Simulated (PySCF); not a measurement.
# The cost of calculations on C2H4AlOS

C2H4AlOS has 9 atoms, and is taken here with a charge of +1 and with spin multiplicity 1. A run at the PBE0-D3(BJ)/def2-TZVP level (191 basis functions) needed 14 s in PySCF, on 1 thread of an Arm Neoverse N1. Every run below took under a minute.

Neighbour distances include: C–S 1.71 Å, Al–O 1.90 Å, C–O 1.26 Å, C–C 1.48 Å. Single points, computed with PySCF 2.14.0 (with in-house routines). Settings: def2-TZVP (191 functions); density fitting. Each one ran with 1 thread of an Arm Neoverse N1.

| Method | Energy (hartree) | HOMO–LUMO gap (eV) | Wall time |
| --- | --- | --- | --- |
| OPBE | −794.17661 | 2.95 | 26 s |
| PBE-D3(BJ) | −793.84647 | 2.99 | 26 s |
| M06-L | −794.28692 | 3.37 | 44 s |
| LC-ωPBE | −794.00830 | 9.46 | 27 s |
| PBE0-D3(BJ) | −793.90126 | 4.84 | 14 s |

At the same numerical settings on the same kind of machine, PBE0-D3(BJ) took about 0.55 times as long as PBE-D3(BJ). A ratio under one can come from fewer iterations or a quieter host. No ratio to PBE-D3(BJ) is drawn for M06-L, since the runs differ in settings.

Each time is the wall time of a single run on a host shared with other jobs, which makes it rough. Results belong to these settings; their convergence is not shown here.
